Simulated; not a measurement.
# Li16S7O at 2 levels of theory: results, times and hardware

The system is a periodic cell of composition Li16S7O. A run at the r²SCAN level (96 atoms, 1×1×1 shifted k mesh) finished in 17 s, on one NVIDIA H100 GPU and 2 threads of an AMD EPYC 7R13 (Zen 3). Every run below took under a minute.

Cell: 96 atoms, edges of 11.105 Å, angles of 90°, 14.26 Å³ per atom. Single point with forces, populations and analysis of states, run with an electronic-structure code. Settings: plane waves to 500 eV with PAW; a 1×1×1 shifted k mesh; no spin polarisation; symmetry off. r²SCAN took 17 s on one NVIDIA H100 GPU and 2 threads of an AMD EPYC 7R13 (Zen 3). Result: gap 4.25 eV, largest force 0.027 eV/Å.

Starting cell: 96 atoms, space group P1, edges of 11.055 Å, angles of 90°, 14.08 Å³ per atom. Relaxation of the atoms and part of the cell, computed with an electronic-structure code. Further output: populations. Settings: plane waves to 420 eV with PAW; a 1×1×1 shifted k mesh; no spin polarisation; symmetry off. PBEsol took 32 s on one NVIDIA H100 GPU and 2 threads of an AMD EPYC 7R13 (Zen 3). Result: relaxed volume 14.26 Å³/atom, gap 3.61 eV.

The r²SCAN run was launched with `dft run in.yaml --threads 2 --pin off --max-ram 30400MiB --runs-dir r --events-out ev --progress --plain --backend cuda --devices 0, --max-vram 18GiB`.

Each time is the wall time of a single run on a host shared with other jobs, which makes it rough. Other jobs may have used the GPU too. The times of the program are those of a development build of December 2026. Gaps are read on the k mesh, which can miss the band edges. The results hold for the settings shown, and need not be converged.
